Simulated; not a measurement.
# How long does r²SCAN take for BaS3?

The system is a crystal of composition BaS3. A relaxation of cell and atoms at the r²SCAN+rVV10 level (8 atoms, 6×6×4 k mesh) needed 53 s, on 4 threads of an Arm Neoverse V1. Every run below took under a minute.

Starting cell: 8 atoms, space group P6_3/mmc, edges of 6.149, 6.149 and 6.012 Å, angles of 90°, 90° and 120°, 24.61 Å³ per atom. Relaxation of cell and atoms, computed with an electronic-structure code. Further output: fields on a grid. Settings: plane waves to 500 eV with PAW; a 6×6×4 k mesh; no spin polarisation. r²SCAN+rVV10 took 53 s on 4 threads of an Arm Neoverse V1. Result: relaxed volume 25.69 Å³/atom, no gap.

Starting cell: 8 atoms, space group P6_3/mmc, edges of 6.634, 6.634 and 5.345 Å, angles of 90°, 90° and 120°, 25.47 Å³ per atom. Relaxation of cell and atoms, run with an electronic-structure code. Settings: plane waves to 420 eV with PAW; a 6×6×4 k mesh; no spin polarisation. PBEsol took 34 s on 4 threads of an Arm Neoverse V1. Result: relaxed volume 24.61 Å³/atom, no gap.

The r²SCAN+rVV10 run was launched with `dft run input.yaml --threads 4 --pin off --max-ram 4608MiB --backend cpu --events-out ev --progress --plain --runs-dir out`.

Each time is the wall time of a single run on a shared host, where other jobs can slow it. The times of the program are those of a development build of December 2026. The results hold for the settings shown, and need not be converged.
